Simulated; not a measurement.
How long does PBE0 take for W2P2?

W2P2 has 4 atoms, and is taken here with a charge of −1 and with spin multiplicity 2. A run at the PBE0-D4/def2-TZVPD level (172 basis functions) finished in 19 s, on 4 threads of an Arm Neoverse V1, building on an earlier run.

Neighbour distances: W–W 2.24 Å, W–P 2.23 to 2.52 Å. Single points, computed with an electronic-structure code. Settings: def2-TZVPD (172 functions); unrestricted; no search from other starts; core potential; started from an earlier run. Each one ran with 4 threads of an Arm Neoverse V1.

Method     Energy (hartree)  Wall time
PBE-D4     −816.73052        6.5 s
r²SCAN-D4  −816.94719        16 s
PBE0-D4    −816.64147        19 s

No ratio to PBE-D4 is drawn for r²SCAN-D4 or PBE0-D4, because of a start from an earlier run. The highest filled level lies above zero in at least one run, where the extra charge is then held only by the finite basis. ⟨S²⟩ of the unrestricted determinant reaches 1.38, against 0.75 for a pure spin state.

The PBE0-D4 run was launched with:
    dft run in.yaml --threads 4 --pin off --events-out ev --progress --plain --max-ram 3916MiB

Each time is the wall time of a single run on a shared host, where other jobs can slow it. The times of the program are those of a development build of December 2026. The results hold for the settings shown, and need not be converged.
